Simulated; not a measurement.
# How long does RPA@PBE take for Cd3F4?

Cd3F4 has 7 atoms, and is taken here with a charge of +1 and with spin multiplicity 2. A run at the RPA@PBE/def2-TZVP level (244 basis functions) needed 23 s, on 4 threads of an Arm Neoverse V1, building on an earlier run. Every run below took under a minute.

Neighbour distances: Cd–Cd 3.09 Å, Cd–F 2.06 to 2.18 Å. Single points, run with an electronic-structure code. Settings: unrestricted; no search from other starts. Each one ran with 4 threads of an Arm Neoverse V1.

| Method | Basis | Energy (hartree) | Correlation energy (hartree) | Wall time | Notes |
| --- | --- | --- | --- | --- | --- |
| PBE-D4 | def2-TZVP (244 functions) | −902.33326 | – | 7.5 s | core potential; started from an earlier run; also forces |
| r²SCAN-D4 | def2-TZVP (244 functions) | −902.71527 | – | 14 s | core potential; started from an earlier run |
| HF | STO-3G (101 functions) | −16627.03510 | – | 3.3 s |  |
| BHLYP-D4 | def2-TZVP (244 functions) | −902.29929 | – | 16 s | core potential; started from an earlier run |
| PBE0-D4 | def2-TZVP (244 functions) | −902.29681 | – | 15 s | core potential; started from an earlier run |
| r²SCANh-D4 | def2-TZVP (244 functions) | −902.64586 | – | 21 s | core potential; started from an earlier run |
| PBE-QIDH | def2-TZVP (244 functions) | −901.89692 | – | 23 s | 4 frozen orbitals; core potential; started from an earlier run |
| MP2 | def2-TZVP (244 functions) | −900.90402 | −2.46669 | 16 s | 4 frozen orbitals; core potential; started from an earlier run |
| RPA@PBE | def2-TZVP (244 functions) | −901.69440 | −3.41840 | 23 s | 4 frozen orbitals; core potential; started from an earlier run |

No ratio to PBE-D4/def2-TZVP is drawn for the higher levels, since the runs differ in settings.

The RPA@PBE/def2-TZVP run was launched with `dft run in.yaml --threads 4 --pin off --events-out ev --progress --plain --max-ram 4787MiB`.

Times are wall-clock times, each measured once on a host shared with other jobs, which makes it rough. The program was a development build of December 2026, and later builds may differ in speed. Results belong to these settings; their convergence is not shown here.
